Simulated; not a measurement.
The cost of calculations on CHGa2

CHGa2 has 4 atoms, and is taken here as neutral and with spin multiplicity 2. A run at the CCSDT(Q)/cc-pVTZ level (130 basis functions) needed 1.7 min, on one NVIDIA H100 GPU and 2 threads of an AMD EPYC 7R13 (Zen 3). Every run below took under five minutes.

Neighbour distances: Ga–Ga 2.66 Å, Ga–C 1.97 Å, Ga–H 1.83 Å. Single points, run with an electronic-structure code. Settings: cc-pVTZ (130 functions).

Method    Energy (hartree)  Correlation energy (hartree)  Wall time  Hardware                                            Notes
PBE       −3887.64173       –                             13 s       1 × NVIDIA H100 + 2 threads, AMD EPYC 7R13 (Zen 3)  unrestricted
r²SCAN    −3888.22745       –                             27 s       1 × NVIDIA H100 + 2 threads, AMD EPYC 7R13 (Zen 3)  unrestricted
HF        −3884.84543       –                             94 s       1 thread, AMD EPYC 7R13 (Zen 3)                     unrestricted
B3LYP     −3888.37886       –                             7.5 s      1 × NVIDIA H100 + 2 threads, AMD EPYC 7R13 (Zen 3)  unrestricted
PBE0      −3887.71512       –                             13 s       1 × NVIDIA H100 + 2 threads, AMD EPYC 7R13 (Zen 3)  unrestricted
ωB97M-V   −3888.03725       –                             18 s       1 × NVIDIA H100 + 2 threads, AMD EPYC 7R13 (Zen 3)  unrestricted
B2PLYP    −3887.40291       –                             8.0 s      1 × NVIDIA H100 + 2 threads, AMD EPYC 7R13 (Zen 3)  29 frozen orbitals; unrestricted
RPA@PBE   −3885.23936       −0.46586                      8.5 s      1 × NVIDIA H100 + 2 threads, AMD EPYC 7R13 (Zen 3)  29 frozen orbitals; unrestricted
CCSD(T)   −3885.09510       −0.28226                      53 s       1 × NVIDIA H100 + 2 threads, AMD EPYC 7R13 (Zen 3)  29 frozen orbitals; restricted open-shell
CCSDT(Q)  −3885.10138       −0.28853                      1.7 min    1 × NVIDIA H100 + 2 threads, AMD EPYC 7R13 (Zen 3)  29 frozen orbitals; restricted open-shell

No ratio to PBE is drawn for the higher levels, because of different settings or searches for a lower state. ⟨S²⟩ of the unrestricted determinant reaches 1.86, against 0.75 for a pure spin state. CCSDT(Q) lies 6.28 millihartree below CCSD(T). The T1 diagnostic reaches 0.088, so coupled cluster is less dependable here than usual.

The CCSDT(Q) run was launched with:
    dft run in.yaml --threads 2 --pin off --events-out ev --progress --plain --max-ram 24576MiB --backend cuda --devices 0, --max-vram 18GiB

Times are wall-clock times, each measured once on a host shared with other jobs, which makes it rough. Other jobs may have used the GPU too. The times of the program are those of a development build of December 2026. Unless noted, its times include a search for a lower state from other starts. Results belong to these settings; their convergence is not shown here.
